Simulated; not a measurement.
# C7H6 at 3 levels of theory: results, times and hardware

C7H6 (SMILES [CH2]c1cc[c]cc1) has 13 atoms, and is taken here as neutral and with spin multiplicity 3, which need not be its ground state. A geometry optimisation at the PBE0-D4/def2-TZVP level (253 basis functions) finished in 39 s, on 4 threads of an Arm Neoverse V2.

Neighbour distances at the start: C–C 1.39 to 1.44 Å, C–H 1.10 Å. Geometry optimisations, run with an electronic-structure code. Settings: unrestricted.

| Method | Basis | Energy (hartree) | Dipole (D) | Wall time | Hardware |
| --- | --- | --- | --- | --- | --- |
| PBE-D4 | def2-SVP (128 functions) | −269.69293 | 0.70 | 6.7 s | 4 threads, Intel Xeon Platinum 8488C (Sapphire Rapids) |
| HF | 6-31G* (117 functions) | −268.50048 | 0.64 | 13 s | 4 threads, Intel Xeon Platinum 8488C (Sapphire Rapids) |
| PBE0-D4 | def2-TZVP (253 functions) | −270.00578 | 0.69 | 39 s | 4 threads, Arm Neoverse V2 |

No ratio to PBE-D4/def2-SVP is drawn for PBE0-D4/def2-TZVP, since the runs differ in hardware and settings. ⟨S²⟩ of the unrestricted determinant reaches 2.73, against 2.00 for a pure spin state.

The PBE0-D4/def2-TZVP run was launched with `dft run input.yaml --threads 4 --pin off --max-ram 10240MiB --backend cpu --events-out ev --progress --plain --runs-dir out`.

Times are wall-clock times, each measured once on a shared host, where other jobs can slow it. The times of the program are those of a development build of December 2026. Unless noted, its times include a search for a lower state from other starts. The results hold for the settings shown, and need not be converged.
